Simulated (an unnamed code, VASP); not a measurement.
# What r²SCAN cost for CsAg

The system is a crystal of composition CsAg. A relaxation of cell and atoms at the r²SCAN level (2 atoms, 8×8×8 k mesh) took 32 s in the unnamed code, on 1 thread of an Intel Xeon Platinum 8488C (Sapphire Rapids).

Starting cell: 2 atoms, space group Pm-3m, edges of 5.000 Å, angles of 90°, 62.49 Å³ per atom. Relaxation of cell and atoms, computed with the unnamed code. Further output: fields on a grid. Settings: plane waves to 500 eV with PAW; an 8×8×8 k mesh; no spin polarisation. r²SCAN took 32 s on 1 thread of an Intel Xeon Platinum 8488C (Sapphire Rapids). Result: relaxed volume 43.73 Å³/atom, no gap.

Starting cell: 2 atoms, space group Pm-3m, edges of 4.360 Å, angles of 90°, 41.44 Å³ per atom. Relaxation of cell and atoms, run with VASP 6.6.1. Settings: plane waves to 500 eV with PAW (Ag, Cs_sv); a 6×6×6 k mesh; no spin polarisation; PBE. Result: relaxed volume 46.62 Å³/atom, no gap.

The r²SCAN run was launched with `dft run input.yaml --threads 1 --pin off --max-ram 2048MiB --backend cpu --events-out ev --progress --plain --runs-dir out`.

Each time is the wall time of a single run on a shared host, where other jobs can slow it. The unnamed code was a development build of December 2026, and later builds may differ in speed. The results hold for the settings shown, and need not be converged.
